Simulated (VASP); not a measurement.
# What PBE and r²SCAN cost for Si15CO32

The system is a supercell of composition Si15CO32. A run at the r²SCAN level (48 atoms, 2×2×2 k mesh) took 28 min in VASP, on one NVIDIA H100 GPU and 4 MPI ranks on an AMD EPYC 7R13 (Zen 3).

Cell: 48 atoms, edges of 10.267, 10.176 and 10.119 Å, angles of 60.8°, 59.9° and 59.3°, 15.57 Å³ per atom. Single points with forces and stress, computed with VASP 6.6.1. Settings: a 2×2×2 k mesh; no spin polarisation.

| Method | Basis | Gap (eV) | Pressure (GPa) | Largest force (eV/Å) | Wall time | Hardware | Notes |
| --- | --- | --- | --- | --- | --- | --- | --- |
| PBE | PAW (C, O, Si), 520 eV | 5.39 | −1.7 | 0.107 | 28 min | 1 MPI rank, Intel Xeon (Emerald Rapids) | also fields on a grid |
| r²SCAN | PAW (C, O, Si), 580 eV | 6.01 | −5.9 | 0.322 | 28 min | 1 × NVIDIA H100 + 4 MPI ranks, AMD EPYC 7R13 (Zen 3) | also field gradients |

No cost ratio is given, since the runs differ in hardware and settings. The time of r²SCAN includes a first step with PBE, which took 16 min. A busy host probably lengthened the run of r²SCAN.

Each step of the r²SCAN run was launched with `mpirun -np 4 vasp_std > vasp.out`.

Each time is the wall time of a single run on a shared host, where other jobs can slow it. Other jobs may have used the GPU too. Gaps lie between the cell's highest filled and lowest empty level on the k mesh. Results belong to these settings; their convergence is not shown here.
